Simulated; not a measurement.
The cost of calculations on C7H8

C7H8 has 15 atoms, and is taken here with a charge of +2 and with spin multiplicity 1. A run at the B2PLYP/def2-TZVPP level needed 35 s, on 4 threads of an Intel Xeon at 2.5 GHz (Skylake/Cascade Lake). Every run below took under a minute.

Neighbour distances: C–C 1.35 to 1.48 Å, C–H 1.09 to 1.28 Å. Single points, computed with an electronic-structure code. Settings: def2-TZVPP. Hardware for each run: 4 threads of an Intel Xeon at 2.5 GHz (Skylake/Cascade Lake).

Method     Energy (hartree)  Wall time  Notes
LDA        −268.27282        5.5 s
PBE-D4     −270.45884        7.5 s
r²SCAN-D4  −270.64753        11 s
B3LYP-D4   −270.83519        10 s
PBE0-D4    −270.48567        10 s
ωB97M-V    −270.68630        22 s
B2PLYP     −270.56257        35 s       7 frozen orbitals

At the same numerical settings on the same kind of machine, r²SCAN-D4 took about 1.5 times as long as PBE-D4, ωB97M-V about 3.0 times and B2PLYP about 4.6 times.

The B2PLYP run was launched with:
    dft run input.yaml --threads 4 --pin off --max-ram 10240MiB --backend cpu --events-out ev --progress --plain --runs-dir out

Each time is the wall time of a single run on a shared host, where other jobs can slow it. The times of the program are those of a development build of December 2026. Unless noted, its times include a search for a lower state from other starts. Results belong to these settings; their convergence is not shown here.
